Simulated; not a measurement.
# The cost of calculations on CH2OSSn

CH2OSSn has 6 atoms, and is taken here as neutral and with spin multiplicity 1. A run at the r²SCAN-D4/def2-SVP level (82 basis functions) needed 2.2 s, on 2 threads of an Intel Xeon at 2.5 GHz (Skylake/Cascade Lake).

Neighbour distances: Sn–S 2.26 Å, Sn–O 2.54 Å, C–O 1.21 Å, C–H 1.09 to 1.10 Å. Single points, run with an electronic-structure code. Each run used 2 threads of an Intel Xeon at 2.5 GHz (Skylake/Cascade Lake).
- r²SCAN-D4 (def2-SVP, 82 functions; no search from other starts; core potential): 2.2 s; energy −726.81442 hartree, HOMO–LUMO gap 2.14 eV
- HF (STO-3G, 48 functions): 1.2 s; energy −6468.79406 hartree

No cost ratio is given, since the runs differ in settings.

The r²SCAN-D4/def2-SVP run was launched with `dft run input.yaml --threads 2 --pin off --max-ram 4350MiB --events-out events.jsonl --progress --plain --runs-dir runs`.

Times are wall-clock times, each measured once on a host shared with other jobs, which makes it rough. The program was a development build of December 2026, and later builds may differ in speed. Unless noted, its times include a search for a lower state from other starts. The results hold for the settings shown, and need not be converged.
